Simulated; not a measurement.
# C48H24MoN8O: results and run times by method

C48H24MoN8O has 82 atoms, and is taken here as neutral and with spin multiplicity 3, which need not be its ground state. A run at the MP2/def2-SVP level (949 basis functions) finished in 38 s, on one NVIDIA H100 GPU and 11 threads of an AMD EPYC 7R13 (Zen 3), building on an earlier run. Every run below took under five minutes.

Neighbour distances include: Mo–O 1.67 Å, Mo–N 2.06 to 2.07 Å, C–N 1.31 to 1.41 Å, C–C 1.38 to 1.45 Å. Single points, run with an electronic-structure code. Settings: unrestricted; no search from other starts. Hardware for each run: one NVIDIA H100 GPU and 11 threads of an AMD EPYC 7R13 (Zen 3).

| Method | Basis | Energy (hartree) | Correlation energy (hartree) | Wall time | Notes |
| --- | --- | --- | --- | --- | --- |
| PBE-D4 | def2-TZVP (1951 functions) | −2423.49835 | – | 29 s | density fitting; core potential; started from an earlier run |
| r²SCAN-D4 | def2-TZVP (1951 functions) | −2424.98378 | – | 31 s | density fitting; core potential; started from an earlier run |
| HF | STO-3G (336 functions) | −6249.74372 | – | 11 s |  |
| PBE0-D4 | def2-TZVP (1951 functions) | −2423.52260 | – | 60 s | density fitting; core potential; started from an earlier run |
| r²SCANh-D4 | def2-TZVP (1951 functions) | −2424.82057 | – | 68 s | density fitting; core potential; started from an earlier run |
| MP2 | def2-SVP (949 functions) | −2415.71667 | −7.52298 | 38 s | 57 frozen orbitals; core potential; started from an earlier run |

No ratio to PBE-D4/def2-TZVP is drawn for the higher levels, because of different settings or a start from an earlier run. ⟨S²⟩ of the unrestricted determinant reaches 10.73, against 2.00 for a pure spin state.

The MP2/def2-SVP run was launched with `dft run in.yaml --threads 11 --pin off --events-out ev --progress --plain --max-ram 174080MiB --backend cuda --devices 0, --max-vram 75GiB`.

Each time is the wall time of a single run on a shared host, where other jobs can slow it. The times of the program are those of a development build of December 2026. Results belong to these settings; their convergence is not shown here.
